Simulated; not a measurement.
# Timings for CHClSiZn: r²SCAN and PBE0

CHClSiZn (SMILES [Cl][Zn-]1[CH]=[Si+]1) has 5 atoms, and is taken here as neutral and with spin multiplicity 3, which need not be its ground state. A run at the PBE0/def2-TZVPD level (186 basis functions) took 57 s, on 2 threads of an AMD EPYC 7R43 (Zen 3). Every run below took under a minute.

Neighbour distances include: Zn–Cl 2.11 Å, Zn–Si 2.65 Å, Zn–C 1.97 Å, Si–C 1.68 Å. Single point, computed with an electronic-structure code. Settings: def2-TZVPD (186 functions); unrestricted. PBE0 took 57 s on 2 threads of an AMD EPYC 7R43 (Zen 3). Result: energy −2567.15849 hartree.

Another geometry was used too. Neighbour distances include: Zn–Cl 2.16 Å, Zn–Si 2.62 Å, Zn–C 1.97 Å, Si–C 1.75 Å. Single point, computed with an electronic-structure code. Settings: def2-SVP (86 functions); unrestricted; no search from other starts. r²SCAN-D4 took 6.3 s on 2 threads of an AMD EPYC 7R43 (Zen 3). Result: energy −2567.07641 hartree.

The PBE0/def2-TZVPD run was launched with `dft run input.yaml --threads 2 --pin off --max-ram 4350MiB --events-out events.jsonl --progress --plain --runs-dir runs`.

Each time is the wall time of a single run on a shared host, where other jobs can slow it. The times of the program are those of a development build of December 2026. Unless noted, its times include a search for a lower state from other starts. Results belong to these settings; their convergence is not shown here.
